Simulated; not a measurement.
# What r²SCAN and HSE06 cost for ZnGa63As64

The system is a supercell of composition ZnGa63As64 with a charge of −1 per cell. A run at the HSE06 level (128 atoms, 1×1×1 shifted k mesh) finished in 4.2 min, on one NVIDIA GB200 GPU and 8 threads of an Arm Neoverse V2. Every run below took under five minutes.

Cell: 128 atoms, edges of 16.009 Å, angles of 60°, 22.67 Å³ per atom. Single points with forces, populations and analysis of states, run with an electronic-structure code. Settings: a 1×1×1 shifted k mesh; no spin polarisation; symmetry off. Hardware for each run: one NVIDIA GB200 GPU and 8 threads of an Arm Neoverse V2.
- r²SCAN (plane waves to 500 eV with PAW): 15 s; gap 1.42 eV, largest force 0.103 eV/Å
- HSE06 (plane waves to 420 eV with PAW): 4.2 min; largest force 0.177 eV/Å

No cost ratio is given, since the runs differ in settings. At one k point in this cell, the results of HSE06 may be off.

The HSE06 run was launched with `dft run in.yaml --threads 8 --pin off --max-ram 118750MiB --runs-dir r --events-out ev --progress --plain --backend cuda --devices 0, --max-vram 170GiB`.

Each time is the wall time of a single run on a shared host, where other jobs can slow it. Other jobs may have used the GPU too. The program was a development build of December 2026, and later builds may differ in speed. Gaps lie between the cell's highest filled and lowest empty level on the k mesh. The results hold for the settings shown, and need not be converged.
